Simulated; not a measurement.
# How long does r²SCAN take for AlSiNH4F?

AlSiNH4F has 8 atoms, and is taken here as neutral and with spin multiplicity 2. A run at the r²SCAN-D4/def2-SVP level (84 basis functions) took 3.3 s, on 2 threads of an AMD EPYC 7R43 (Zen 3). Every run below took under ten seconds.

Neighbour distances include: Al–Si 2.56 Å, Al–F 1.65 Å, Si–N 1.72 Å, Al–N 1.83 Å. Single points, run with an electronic-structure code. Settings: unrestricted. Hardware for each run: 2 threads of an AMD EPYC 7R43 (Zen 3).
- r²SCAN-D4 (def2-SVP, 84 functions; no search from other starts): 3.3 s; energy −688.56026 hartree
- HF (STO-3G, 32 functions): 0.35 s; energy −678.70594 hartree

No ratio is drawn from the two times, since the runs differ in settings.

The r²SCAN-D4/def2-SVP run was launched with `dft run input.yaml --threads 2 --pin off --max-ram 4350MiB --events-out events.jsonl --progress --plain --runs-dir runs`.

Each time is the wall time of a single run on a host shared with other jobs, which makes it rough. The times of the program are those of a development build of December 2026. Unless noted, its times include a search for a lower state from other starts. Results belong to these settings; their convergence is not shown here.
